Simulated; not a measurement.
How long does r²SCAN take for C7H9B?

C7H9B (SMILES C#CC1CBC=CC1) has 17 atoms, and is taken here as neutral and with spin multiplicity 1. A run at the r²SCAN-D4/def2-SVP level (157 basis functions) finished in 2.2 s, on 4 threads of an Arm Neoverse V1. Every run below took under ten seconds.

Neighbour distances: C–C 1.20 to 1.54 Å, B–C 1.54 to 1.58 Å, C–H 1.05 to 1.10 Å, B–H 1.17 Å. Single points, computed with an electronic-structure code. Each one ran with 4 threads of an Arm Neoverse V1.

Method     Basis                     Energy (hartree)  Wall time  Notes
r²SCAN-D4  def2-SVP (157 functions)  −296.51448        2.2 s      no search from other starts
HF         STO-3G (49 functions)     −291.35940        0.24 s

No cost ratio is given, since the runs differ in settings.

The r²SCAN-D4/def2-SVP run was launched with:
    dft run input.yaml --threads 4 --pin off --max-ram 7830MiB --events-out events.jsonl --progress --plain --runs-dir runs

Each time is the wall time of a single run on a shared host, where other jobs can slow it. The times of the program are those of a development build of December 2026. Unless noted, its times include a search for a lower state from other starts. The results hold for the settings shown, and need not be converged.
